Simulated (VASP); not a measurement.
The cost of calculations on Ba2MoFeO6

The system is a crystal of composition Ba2MoFeO6. A run at the HSE06 level (10 atoms, 3×3×3 k mesh) took 42 min in VASP, with 4 MPI ranks on an Intel Xeon Platinum 8375C (Ice Lake).

Cell: 10 atoms, space group Fm-3m, edges of 5.706 Å, angles of 60°, 13.13 Å³ per atom. Single points with forces, stress and populations, run with VASP 6.6.1. Settings: spin-polarised.

Method  Basis                              k mesh  Gap (eV)  Pressure (GPa)  Largest force (eV/Å)  Net moment (μB)  Wall time  Hardware                                                 Notes
PBE     PAW (Ba_sv, Fe, Mo_sv, O), 520 eV  6×6×6   none      4.1             0.293                 4.00             13 min     1 MPI rank, Intel Xeon Platinum 8488C (Sapphire Rapids)
PBEsol  PAW (Ba_sv, Fe, Mo_sv, O), 600 eV  8×8×8   none      −2.5            0.370                 4.00             14 min     1 MPI rank, Intel Xeon                                   also fields on a grid
r²SCAN  PAW (Ba_sv, Fe, Mo_sv, O), 660 eV  4×4×4   1.15      −5.8            0.007                 0.00             12 min     1 MPI rank, Intel Xeon                                   also fields on a grid
HSE06   PAW (Ba_sv, Fe, Mo_sv, O), 520 eV  3×3×3   2.46      −7.4            0.976                 0.00             42 min     4 MPI ranks, Intel Xeon Platinum 8375C (Ice Lake)        PRECFOCK = Fast; also field gradients

No ratio to PBE is drawn for r²SCAN or HSE06, since the runs differ in hardware and settings. The times of r²SCAN and HSE06 include a first step with PBE, which took 4.8 min and 46 s.

Each step of the HSE06 run was launched with:
    mpirun -np 4 vasp_std > vasp.out

Times are wall-clock times, each measured once on a shared host, where other jobs can slow it. Gaps are read on the k mesh, which can miss the band edges. Some runs may not have reached the lowest state. Results belong to these settings; their convergence is not shown here.
